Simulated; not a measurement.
# CH4AlBF2Mg: results and run times by method

CH4AlBF2Mg has 10 atoms, and is taken here as neutral and with spin multiplicity 1. A run at the CCSD(T)/def2-SVP level (112 basis functions) took 17 s, on 2 threads of an Arm Neoverse V1.

Neighbour distances include: Mg–Al 2.76 Å, Al–F 1.66 to 1.77 Å, Mg–F 2.02 Å, Al–C 1.89 Å. Single points, computed with an electronic-structure code. Each one ran with 2 threads of an Arm Neoverse V1.

| Method | Basis | Energy (hartree) | Correlation energy (hartree) | HOMO–LUMO gap (eV) | Dipole (D) | Wall time | Notes |
| --- | --- | --- | --- | --- | --- | --- | --- |
| PBE0 | def2-SVPD (163 functions) | −706.89309 | – | 6.31 | 0.86 | 6.3 s | also forces |
| MP2 | def2-TZVPP (254 functions) | −706.63561 | −1.06409 | – | – | 6.6 s | 10 frozen orbitals |
| CCSD(T) | def2-SVP (112 functions) | −705.85590 | −0.76382 | – | – | 17 s | 10 frozen orbitals |

No ratio to PBE0/def2-SVPD is drawn for MP2/def2-TZVPP or CCSD(T)/def2-SVP, since the runs differ in settings.

The CCSD(T)/def2-SVP run was launched with `dft run input.yaml --threads 2 --pin off --max-ram 4350MiB --events-out events.jsonl --progress --plain --runs-dir runs`.

Each time is the wall time of a single run on a shared host, where other jobs can slow it. The times of the program are those of a development build of December 2026. Unless noted, its times include a search for a lower state from other starts. Results belong to these settings; their convergence is not shown here.
